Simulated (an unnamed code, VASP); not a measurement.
# The cost of calculations on LuNi2

The system is a crystal of composition LuNi2. A run at the r²SCAN level (6 atoms, 5×5×5 k mesh) took 14 min in VASP, with 1 MPI rank on an AMD EPYC 7R13 (Zen 3).

Cell: 6 atoms, space group Fd-3m, edges of 5.008 Å, angles of 60°, 14.81 Å³ per atom. Single points with populations, run with VASP 6.6.1. Settings: spin-polarised.
- PBE (plane waves to 520 eV with PAW (Lu, Ni); 7×7×7 mesh; also field gradients): 5.1 min with 1 MPI rank on an Intel Xeon Platinum 8488C (Sapphire Rapids); no gap, pressure 0.5 GPa
- r²SCAN (plane waves to 660 eV with PAW (Lu, Ni); 5×5×5 mesh): 14 min with 1 MPI rank on an AMD EPYC 7R13 (Zen 3); no gap, pressure −3.7 GPa

No ratio is drawn from the two times, since the runs differ in hardware and settings. The time of r²SCAN includes a first step with PBE, which took 4.8 min.

Starting cell: 6 atoms, space group Fd-3m, edges of 5.009 Å, angles of 60°, 14.81 Å³ per atom. Relaxation of cell and atoms, run with the unnamed code. Settings: plane waves to 500 eV with PAW; a 10×10×10 k mesh; no spin polarisation; r²SCAN. Result: relaxed volume 14.31 Å³/atom, no gap.

Each step of the r²SCAN (VASP) run was launched with `mpirun -np 1 vasp_std > vasp.out`.

Each time is the wall time of a single run on a shared host, where other jobs can slow it. The unnamed code was a development build of December 2026. Some runs may not have reached the lowest state. Results belong to these settings; their convergence is not shown here.
